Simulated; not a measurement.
# The cost of calculations on FeH6O3F3

FeH6O3F3 has 13 atoms, and is taken here as neutral and with spin multiplicity 6, which need not be its ground state. A run at the RPA@PBE/def2-TZVP level (267 basis functions) needed 20 s, on 4 threads of an Arm Neoverse V2, building on an earlier run. Every run below took under a minute.

Neighbour distances: Fe–F 1.81 to 1.88 Å, Fe–O 2.11 to 2.22 Å, O–H 0.98 to 1.04 Å. No bond of normal length joins FeH4O2F3 and H2O, which come within 1.58 Å. Single points, computed with an electronic-structure code. Settings: unrestricted; no search from other starts. Each one ran with 4 threads of an Arm Neoverse V2.

| Method | Basis | Energy (hartree) | Correlation energy (hartree) | Dipole (D) | Wall time | Notes |
| --- | --- | --- | --- | --- | --- | --- |
| LDA | def2-TZVP (267 functions) | −1786.95260 | – | – | 3.3 s | started from an earlier run |
| PBE-D4 | def2-TZVP (267 functions) | −1792.19570 | – | 2.71 | 7.5 s | started from an earlier run; also forces |
| r²SCAN-D4 | def2-TZVP (267 functions) | −1792.71414 | – | – | 14 s | started from an earlier run |
| HF | STO-3G (54 functions) | −1768.19032 | – | – | 0.55 s |  |
| B3LYP-D4 | def2-TZVP (267 functions) | −1792.99360 | – | – | 14 s | started from an earlier run |
| BHLYP-D4 | def2-TZVP (267 functions) | −1792.68656 | – | – | 16 s | started from an earlier run |
| PBE0-D4 | def2-TZVP (267 functions) | −1792.19345 | – | – | 14 s | started from an earlier run |
| MP2 | def2-TZVP (267 functions) | −1791.19895 | −1.94247 | – | 15 s | 11 frozen orbitals; started from an earlier run |
| RPA@PBE | def2-TZVP (267 functions) | −1792.04494 | −3.01658 | – | 20 s | 11 frozen orbitals; started from an earlier run |

No ratio to PBE-D4/def2-TZVP is drawn for the higher levels, since the runs differ in settings.

The RPA@PBE/def2-TZVP run was launched with `dft run in.yaml --threads 4 --pin off --events-out ev --progress --plain --max-ram 4787MiB`.

Times are wall-clock times, each measured once on a host shared with other jobs, which makes it rough. The program was a development build of December 2026, and later builds may differ in speed. The results hold for the settings shown, and need not be converged.
